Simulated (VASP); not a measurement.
Hg4H at 2 levels of theory: results, times and hardware

The system is a crystal of composition Hg4H. A run at the r²SCAN level (5 atoms, 8×8×8 k mesh) took 3.9 min in VASP, with 1 MPI rank on an Intel Xeon. Every run below took under ten minutes.

Starting cell: 5 atoms, space group Im-3m, edges of 5.334 Å, angles of 109.5°, 23.37 Å³ per atom. Relaxation of cell and atoms, computed with VASP 6.6.1. Settings: plane waves to 600 eV with PAW (H, Hg); a 10×10×10 k mesh; no spin polarisation. PBE took 5.0 min with 1 MPI rank on an Intel Xeon. Result: relaxed volume 23.73 Å³/atom, no gap.

Another cell: 5 atoms, space group Im-3m, edges of 5.279 Å, angles of 109.5°, 22.65 Å³ per atom. Single point, computed with VASP 6.6.1. Settings: plane waves to 550 eV with PAW (H, Hg); an 8×8×8 k mesh; no spin polarisation. r²SCAN took 3.9 min with 1 MPI rank on an Intel Xeon. Result: no gap, pressure −0.4 GPa.

The time of r²SCAN includes a first step with PBE, which took 53 s.

Each step of the r²SCAN run was launched with:
    mpirun -np 1 vasp_std > vasp.out

Each time is the wall time of a single run on a host shared with other jobs, which makes it rough. Results belong to these settings; their convergence is not shown here.
